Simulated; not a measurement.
# The cost of calculations on C2H7BSn

C2H7BSn has 11 atoms, and is taken here as neutral and with spin multiplicity 1. A run at the CCSD(T)/def2-TZVPP level (241 basis functions) finished in 2.0 min, on 4 threads of an Arm Neoverse V2. Every run below took under five minutes.

Neighbour distances include: Sn–C 2.25 to 2.40 Å, B–Sn 2.58 Å, C–C 1.47 Å, B–C 1.60 Å. Single points, computed with an electronic-structure code. Settings: core potential. Each one ran with 4 threads of an Arm Neoverse V2.

| Method | Basis | Energy (hartree) | Correlation energy (hartree) | HOMO–LUMO gap (eV) | Dipole (D) | Wall time | Notes |
| --- | --- | --- | --- | --- | --- | --- | --- |
| PBE-D4 | def2-TZVPP (241 functions) | −319.40071 | – | 2.97 | 1.46 | 2.2 s | also forces |
| r²SCAN-D4 | def2-TZVPP (241 functions) | −319.56674 | – | 3.30 | 1.51 | 4.0 s | also forces |
| PBE0-D4 | def2-TZVPP (241 functions) | −319.42751 | – | 4.60 | – | 2.3 s |  |
| ωB97M-V | def2-TZVPP (241 functions) | −319.43329 | – | 8.33 | 1.36 | 10 s | also forces |
| ωB97X-V | def2-TZVPP (241 functions) | −319.49913 | – | 8.55 | – | 6.5 s |  |
| B2PLYP | def2-TZVPP (241 functions) | −319.23415 | – | – | – | 4.6 s | 7 frozen orbitals |
| MP2 | def2-QZVPP (463 functions) | −318.84700 | −1.03928 | – | – | 19 s | 7 frozen orbitals |
| CCSD(T) | def2-TZVPP (241 functions) | −318.65857 | −0.85742 | – | – | 2.0 min | 7 frozen orbitals |

With matching settings and hardware, r²SCAN-D4/def2-TZVPP took about 1.8 times as long as PBE-D4/def2-TZVPP, and ωB97M-V/def2-TZVPP about 4.5 times. No ratio to PBE-D4/def2-TZVPP is drawn for the other higher levels, since the runs differ in settings.

The CCSD(T)/def2-TZVPP run was launched with `dft run in.yaml --threads 4 --pin off --events-out ev --progress --plain --max-ram 10444MiB`.

Each time is the wall time of a single run on a host shared with other jobs, which makes it rough. The program was a development build of December 2026, and later builds may differ in speed. Unless noted, its times include a search for a lower state from other starts. The results hold for the settings shown, and need not be converged.
